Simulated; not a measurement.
# Mg26CuO27 at 2 levels of theory: results, times and hardware

The system is a supercell of composition Mg26CuO27. A run at the r²SCAN level (54 atoms, 3×3×3 k mesh) needed 2.5 min, on 4 threads of an Arm Neoverse V2.

Starting cell: 54 atoms, edges of 8.946 Å, angles of 60°, 9.37 Å³ per atom. Relaxation of the atoms, computed with an electronic-structure code. Further output: populations, fields on a grid and field gradients. Settings: plane waves to 420 eV with PAW; a 3×3×3 k mesh; spin-polarised. PBE took 16 min on 4 threads of an Arm Neoverse V2. Result: gap 0.11 eV, net moment 1.00 μB.

Cell: 54 atoms, edges of 8.946 Å, angles of 60°, 9.37 Å³ per atom. Its atoms' positions may differ from those above. Single point with forces, stress, populations and field gradients, run with an electronic-structure code. Settings: plane waves to 500 eV with PAW; a 3×3×3 k mesh; spin-polarised. r²SCAN took 2.5 min on 4 threads of an Arm Neoverse V2. Result: gap 0.65 eV, pressure −1.4 GPa, largest force 0.144 eV/Å, net moment 1.00 μB.

The r²SCAN run was launched with `dft run input.yaml --threads 4 --pin off --max-ram 10240MiB --backend cpu --events-out ev --progress --plain --runs-dir out`.

Each time is the wall time of a single run on a host shared with other jobs, which makes it rough. The times of the program are those of a development build of December 2026. With spin, its times can include a search for a lower state. Gaps lie between the cell's highest filled and lowest empty level on the k mesh. Results belong to these settings; their convergence is not shown here.
